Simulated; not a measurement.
# Timings for AmN: PBE and r²SCAN

The system is a crystal of composition AmN. A run at the r²SCAN level (4 atoms, 12×12×6 k mesh) finished in 43 s, on 2 threads of an Arm Neoverse V2. Every run below took under a minute.

Cell: 4 atoms, space group P6_3/mmc, edges of 3.443, 3.443 and 5.964 Å, angles of 90°, 90° and 120°, 15.31 Å³ per atom. Single points with forces and stress, run with an electronic-structure code. Settings: a 12×12×6 k mesh. Each run used 2 threads of an Arm Neoverse V2.

| Method | Basis | Gap (eV) | Pressure (GPa) | Net moment (μB) | Wall time | Notes |
| --- | --- | --- | --- | --- | --- | --- |
| PBE | PAW, 420 eV | none | −21.1 | – | 3.6 s | no spin polarisation |
| r²SCAN | PAW, 500 eV | none | 0.5 | 12.00 | 43 s | spin-polarised; also populations and fields on a grid |

No ratio is drawn from the two times, since the runs differ in settings.

The r²SCAN run was launched with `dft run input.yaml --threads 2 --pin off --max-ram 3072MiB --backend cpu --events-out ev --progress --plain --runs-dir out`.

Times are wall-clock times, each measured once on a shared host, where other jobs can slow it. The program was a development build of December 2026, and later builds may differ in speed. With spin, its times can include a search for a lower state. Some runs may not have reached the lowest state. Results belong to these settings; their convergence is not shown here.
